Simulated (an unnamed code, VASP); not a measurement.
The cost of calculations on Sr4HfZr3O12

The system is a periodic cell of composition Sr4HfZr3O12. A run at the HSE06 level (40 atoms, 1×1×1 k mesh) needed 2.4 min in VASP, on one NVIDIA H100 GPU and 1 MPI rank on an AMD EPYC 7R13 (Zen 3).

Cell: 40 atoms, space group P-1, edges of 8.166 Å, angles of 90°, 13.62 Å³ per atom. Single point with forces and stress, computed with VASP 6.6.1. Settings: plane waves to 520 eV with PAW (Hf_pv, O, Sr_sv, Zr_sv); a 1×1×1 k mesh; no spin polarisation. HSE06 (PRECFOCK = Fast) took 2.4 min on one NVIDIA H100 GPU and 1 MPI rank on an AMD EPYC 7R13 (Zen 3). Result: gap 5.31 eV, pressure 2.1 GPa, largest force 0.155 eV/Å.

The time of HSE06 includes a first step with PBE, which took 34 s.

Starting cell: 40 atoms, edges of 8.251 Å, angles of 90°, 14.04 Å³ per atom. Relaxation of the atoms and part of the cell, run with the unnamed code. Further output: populations. Settings: plane waves to 420 eV with PAW; a 1×1×1 shifted k mesh; no spin polarisation; symmetry off; PBEsol. Result: relaxed volume 13.62 Å³/atom, gap 4.41 eV.

Each step of the HSE06 run was launched with:
    mpirun -np 1 vasp_gam > vasp.out

Each time is the wall time of a single run on a shared host, where other jobs can slow it. Other jobs may have used the GPU too. Gaps are read on the k mesh, which can miss the band edges. The 1×1×1 mesh is coarse, and a denser one would cost more. The results hold for the settings shown, and need not be converged.
